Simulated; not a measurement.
# The cost of calculations on C5H5NOSe

C5H5NOSe (SMILES CC(=O)c1c[se]cn1) has 13 atoms, and is taken here as neutral and with spin multiplicity 1. A run at the CCSD(T)/def2-SVP level (155 basis functions) took 65 s, on 4 threads of an Arm Neoverse V1. Every run below took under five minutes.

Neighbour distances include: C–Se 1.85 to 1.91 Å, C–O 1.23 Å, C–N 1.30 to 1.38 Å, C–C 1.39 to 1.51 Å. Single points, run with an electronic-structure code. Each one ran with 4 threads of an Arm Neoverse V1.

| Method | Basis | Energy (hartree) | Correlation energy (hartree) | Wall time | Notes |
| --- | --- | --- | --- | --- | --- |
| MP2 | def2-TZVPP (335 functions) | −2723.00069 | −1.50103 | 14 s | 16 frozen orbitals |
| CCSD(T) | def2-SVP (155 functions) | −2722.15549 | −1.32140 | 65 s | 16 frozen orbitals |

No ratio is drawn from the two times, since the runs differ in settings.

Another geometry was used too. Neighbour distances include: C–Se 1.84 to 1.90 Å, C–O 1.21 Å, C–N 1.27 to 1.36 Å, C–C 1.37 to 1.50 Å. Single point, computed with an electronic-structure code. Settings: def2-SVP (155 functions); no search from other starts. r²SCAN-D4 took 2.5 s on 4 threads of an Arm Neoverse V1. Result: energy −2724.34415 hartree.

The CCSD(T)/def2-SVP run was launched with `dft run input.yaml --threads 4 --pin off --max-ram 7830MiB --events-out events.jsonl --progress --plain --runs-dir runs`.

Each time is the wall time of a single run on a shared host, where other jobs can slow it. The times of the program are those of a development build of December 2026. Unless noted, its times include a search for a lower state from other starts. Results belong to these settings; their convergence is not shown here.
